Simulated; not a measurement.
# Timings for Sn2Se3: PBE, CCSD(T) and more

Sn2Se3 has 5 atoms, and is taken here as neutral and with spin multiplicity 1. A run at the CCSD(T)/def2-SVP level (148 basis functions) finished in 59 s, on 4 threads of an Arm Neoverse V1, building on an earlier run. Every run below took under a minute.

Neighbour distances: Sn–Se 2.61 to 2.82 Å, Se–Se 2.40 Å. Single points, run with an electronic-structure code. Settings: no search from other starts; core potential; started from an earlier run. Each one ran with 4 threads of an Arm Neoverse V1.

| Method | Basis | Energy (hartree) | Correlation energy (hartree) | HOMO–LUMO gap (eV) | Dipole (D) | Wall time | Notes |
| --- | --- | --- | --- | --- | --- | --- | --- |
| PBE-D4 | def2-TZVP (244 functions) | −7632.42780 | – | 2.32 | 0.78 | 6.0 s | also forces |
| r²SCAN-D4 | def2-TZVP (244 functions) | −7633.61561 | – | 2.64 | – | 12 s |  |
| HF | def2-TZVP (244 functions) | −7626.42610 | – | 8.83 | – | 14 s |  |
| BHLYP-D4 | def2-TZVP (244 functions) | −7633.31621 | – | 5.85 | – | 12 s |  |
| HSE06-D4 | def2-TZVP (244 functions) | −7632.66561 | – | 3.41 | – | 13 s |  |
| PBE0-D4 | def2-TZVP (244 functions) | −7632.65776 | – | 4.17 | – | 13 s |  |
| MP2 | def2-TZVP (244 functions) | −7627.85137 | −1.42521 | – | – | 13 s | 35 frozen orbitals |
| CCSD(T) | def2-SVP (148 functions) | −7626.44241 | −0.92612 | – | – | 59 s | 35 frozen orbitals |

No ratio to PBE-D4/def2-TZVP is drawn for the higher levels, since the runs differ in settings.

The CCSD(T)/def2-SVP run was launched with `dft run in.yaml --threads 4 --pin off --events-out ev --progress --plain --max-ram 4787MiB`.

Each time is the wall time of a single run on a host shared with other jobs, which makes it rough. The program was a development build of December 2026, and later builds may differ in speed. The results hold for the settings shown, and need not be converged.
